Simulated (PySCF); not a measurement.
# Timings for C7H6N2O: PBE, PBE0 and more

C7H6N2O (SMILES N#Cc1nocc1C1CC1) has 16 atoms, and is taken here as neutral and with spin multiplicity 1. An NMR calculation at the PBE0/pcSseg-1 level (200 basis functions) needed 50 s in PySCF, on 1 thread of an Intel Xeon at 2.7 GHz. Every run below took under five minutes.

Neighbour distances include: N–O 1.34 Å, C–O 1.34 Å, C–N 1.15 to 1.31 Å, C–C 1.37 to 1.51 Å. NMR calculations, run with PySCF 2.14.0 (with in-house routines). Settings: pcSseg-1 (200 functions); density fitting.
- KT2 (also field gradients and a triplet excitation): 37 s on 1 thread of an Intel Xeon 6975P-C (Granite Rapids); mean C shielding 105.5 ppm, mean H shielding 29.34 ppm, HOMO–LUMO gap 4.11 eV
- PBE: 60 s on 1 thread of an Intel Xeon at 2.7 GHz; mean C shielding 97.5 ppm, mean H shielding 29.34 ppm, HOMO–LUMO gap 4.12 eV
- PBE0 (also field gradients): 50 s on 1 thread of an Intel Xeon at 2.7 GHz; mean C shielding 101.0 ppm, mean H shielding 29.40 ppm, HOMO–LUMO gap 6.08 eV

No ratio to PBE is drawn for PBE0, since the runs differ in settings.

Times are wall-clock times, each measured once on a host shared with other jobs, which makes it rough. The results hold for the settings shown, and need not be converged.
